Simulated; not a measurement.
# What r²SCAN and CCSD(T) cost for C5H9ClGe

C5H9ClGe (SMILES CCCC#[C][GeH2][Cl]) has 16 atoms, and is taken here as neutral and with spin multiplicity 1. A run at the CCSD(T)/def2-SVP level (165 basis functions) needed 69 s, on 4 threads of an AMD EPYC 7R43 (Zen 3). Every run below took under five minutes.

Neighbour distances include: Ge–Cl 2.19 Å, Ge–C 1.89 Å, C–C 1.23 to 1.55 Å, Ge–H 1.55 Å. Single points, run with an electronic-structure code. Hardware for each run: 4 threads of an AMD EPYC 7R43 (Zen 3).

| Method | Basis | Energy (hartree) | Correlation energy (hartree) | Wall time | Notes |
| --- | --- | --- | --- | --- | --- |
| MP2 | def2-TZVPP (371 functions) | −2730.79348 | −1.26665 | 18 s | 19 frozen orbitals |
| CCSD(T) | def2-SVP (165 functions) | −2730.03209 | −1.13988 | 69 s | 19 frozen orbitals |

No ratio is drawn from the two times, since the runs differ in settings.

Another geometry was used too. Neighbour distances include: Ge–Cl 2.10 Å, Ge–C 1.89 Å, C–C 1.21 to 1.53 Å, Ge–H 1.51 Å. Single point, run with an electronic-structure code. Settings: def2-SVP (165 functions); no search from other starts. r²SCAN-D4 took 2.8 s on 4 threads of an AMD EPYC 7R43 (Zen 3). Result: energy −2732.42988 hartree.

The CCSD(T)/def2-SVP run was launched with `dft run input.yaml --threads 4 --pin off --max-ram 7830MiB --events-out events.jsonl --progress --plain --runs-dir runs`.

Each time is the wall time of a single run on a shared host, where other jobs can slow it. The times of the program are those of a development build of December 2026. Unless noted, its times include a search for a lower state from other starts. Results belong to these settings; their convergence is not shown here.
